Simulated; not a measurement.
# C3HF3: results and run times by method

C3HF3 has 7 atoms, and is taken here with a charge of −1 and with spin multiplicity 2. A run at the PBE0/def2-TZVPD level (240 basis functions) took 1.7 min, on 1 thread of an AMD EPYC (Zen 3). Every run below took under five minutes.

Neighbour distances: C–F 1.34 Å, C–C 1.20 to 1.46 Å, C–H 1.07 Å. Single points, computed with an electronic-structure code. Settings: 6-31G (56 functions); unrestricted. Hardware for each run: 1 thread of an Intel Xeon Platinum 8259CL (Cascade Lake).

| Method | Energy (hartree) | Correlation energy (hartree) | Wall time | Notes |
| --- | --- | --- | --- | --- |
| MP2 | −412.77373 | −0.60248 | 20 s | 6 frozen orbitals |
| CCSD | −412.79128 | −0.62002 | 24 s | 6 frozen orbitals |
| CCSD(T) | −412.80593 | −0.63468 | 26 s | 6 frozen orbitals |

No ratio to MP2 is drawn for CCSD or CCSD(T), because of searches for a lower state. MP2 gives 95 % of the correlation energy of CCSD(T).

Another geometry was used too. Neighbour distances: C–F 1.35 Å, C–C 1.20 to 1.46 Å, C–H 1.07 Å. Single point, run with an electronic-structure code. Settings: def2-TZVPD (240 functions); unrestricted; no search from other starts. PBE0 took 1.7 min on 1 thread of an AMD EPYC (Zen 3). Result: energy −414.08770 hartree.

The PBE0/def2-TZVPD run was launched with `dft run input.yaml --threads 1 --pin off --max-ram 2610MiB --events-out events.jsonl --progress --plain --runs-dir runs`.

Each time is the wall time of a single run on a shared host, where other jobs can slow it. The program was a development build of December 2026, and later builds may differ in speed. Unless noted, its times include a search for a lower state from other starts. The results hold for the settings shown, and need not be converged.
